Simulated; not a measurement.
# Timings for C4H2Zn: PBE, PBE0 and more

C4H2Zn has 7 atoms, and is taken here with a charge of +1 and with spin multiplicity 2. A run at the PBE0-D4/def2-TZVP level (184 basis functions) finished in 15 s, on 4 threads of an Arm Neoverse V2, building on an earlier run. Every run below took under a minute.

Neighbour distances: Zn–C 1.86 Å, C–C 1.22 Å, C–H 1.08 Å. Single points, computed with an electronic-structure code. Settings: def2-TZVP (184 functions); unrestricted; no search from other starts; started from an earlier run. Each run used 4 threads of an Arm Neoverse V2.

| Method | Energy (hartree) | Wall time |
| --- | --- | --- |
| PBE-D4 | −1932.13335 | 9.5 s |
| r²SCAN-D4 | −1932.48850 | 39 s |
| PBE0-D4 | −1932.14399 | 15 s |

No ratio to PBE-D4 is drawn for r²SCAN-D4 or PBE0-D4, because of a start from an earlier run.

The PBE0-D4 run was launched with `dft run in.yaml --threads 4 --pin off --events-out ev --progress --plain --max-ram 3916MiB`.

Times are wall-clock times, each measured once on a host shared with other jobs, which makes it rough. The program was a development build of December 2026, and later builds may differ in speed. Results belong to these settings; their convergence is not shown here.
